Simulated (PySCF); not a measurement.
# C3H6N2Si: results and run times by method

C3H6N2Si (SMILES N#CCC=N[SiH3]) has 12 atoms, and is taken here as neutral and with spin multiplicity 1. An NMR calculation at the B3LYP/pcSseg-1 level (139 basis functions) needed 15 s in PySCF, on 1 thread of an Arm Neoverse N1. Every run below took under a minute.

Neighbour distances include: Si–N 1.75 Å, C–N 1.16 to 1.26 Å, C–C 1.46 to 1.52 Å, Si–H 1.49 to 1.50 Å. NMR calculations, computed with PySCF 2.14.0 (with in-house routines). Settings: pcSseg-1 (139 functions); density fitting. Hardware for each run: 1 thread of an Arm Neoverse N1.

| Method | Mean C shielding (ppm) | Mean H shielding (ppm) | HOMO–LUMO gap (eV) | Wall time |
| --- | --- | --- | --- | --- |
| LDA | 71.8 | 25.68 | 3.57 | 20 s |
| PBE | 75.6 | 26.20 | 3.69 | 24 s |
| B3LYP | 73.8 | 26.56 | 5.69 | 15 s |

On like hardware and at like settings, B3LYP took about 0.63 times as long as PBE. A ratio under one can come from fewer iterations or a quieter host.

Times are wall-clock times, each measured once on a host shared with other jobs, which makes it rough. Results belong to these settings; their convergence is not shown here.
